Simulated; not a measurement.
# How long does CCSD(T) take for BSiSe?

BSiSe (SMILES B1=[Si][Se]1) has 3 atoms, and is taken here as neutral and with spin multiplicity 2. A run at the CCSD(T)/def2-TZVP level (116 basis functions) took 72 s, on 1 thread of an Arm Neoverse V1.

Neighbour distances: Si–Se 2.36 Å, B–Se 1.92 Å, B–Si 1.99 Å. Single points, run with an electronic-structure code. Settings: unrestricted. Each one ran with 1 thread of an Arm Neoverse V1.

| Method | Basis | Energy (hartree) | Correlation energy (hartree) | Dipole (D) | Wall time | Notes |
| --- | --- | --- | --- | --- | --- | --- |
| PBE0 | def2-TZVPD (137 functions) | −2715.38451 | – | 0.79 | 13 s | also forces |
| CCSD(T) | def2-TZVP (116 functions) | −2713.87126 | −0.47417 | – | 72 s | 15 frozen orbitals |

No ratio is drawn from the two times, since the runs differ in settings.

The CCSD(T)/def2-TZVP run was launched with `dft run input.yaml --threads 1 --pin off --max-ram 2610MiB --events-out events.jsonl --progress --plain --runs-dir runs`.

Each time is the wall time of a single run on a shared host, where other jobs can slow it. The times of the program are those of a development build of December 2026. Unless noted, its times include a search for a lower state from other starts. Results belong to these settings; their convergence is not shown here.
